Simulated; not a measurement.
# How long does r²SCAN take for BSi2H6F?

BSi2H6F (SMILES F[BH-]([SiH2+])[SiH3]) has 10 atoms, and is taken here as neutral and with spin multiplicity 1. A run at the r²SCAN-D4/def2-SVP level (94 basis functions) finished in 3.3 s, on 1 thread of an Arm Neoverse V2.

Neighbour distances: B–Si 1.94 to 2.04 Å, B–F 1.43 Å, Si–H 1.47 to 1.48 Å, B–H 1.20 Å. Single points, computed with an electronic-structure code. Each one ran with 1 thread of an Arm Neoverse V2.

| Method | Basis | Energy (hartree) | Wall time | Notes |
| --- | --- | --- | --- | --- |
| r²SCAN-D4 | def2-SVP (94 functions) | −706.84897 | 3.3 s | no search from other starts |
| HF | STO-3G (34 functions) | −697.05939 | 0.18 s |  |

No ratio is drawn from the two times, since the runs differ in settings.

The r²SCAN-D4/def2-SVP run was launched with `dft run input.yaml --threads 1 --pin off --max-ram 2610MiB --events-out events.jsonl --progress --plain --runs-dir runs`.

Times are wall-clock times, each measured once on a shared host, where other jobs can slow it. The program was a development build of December 2026, and later builds may differ in speed. Unless noted, its times include a search for a lower state from other starts. The results hold for the settings shown, and need not be converged.
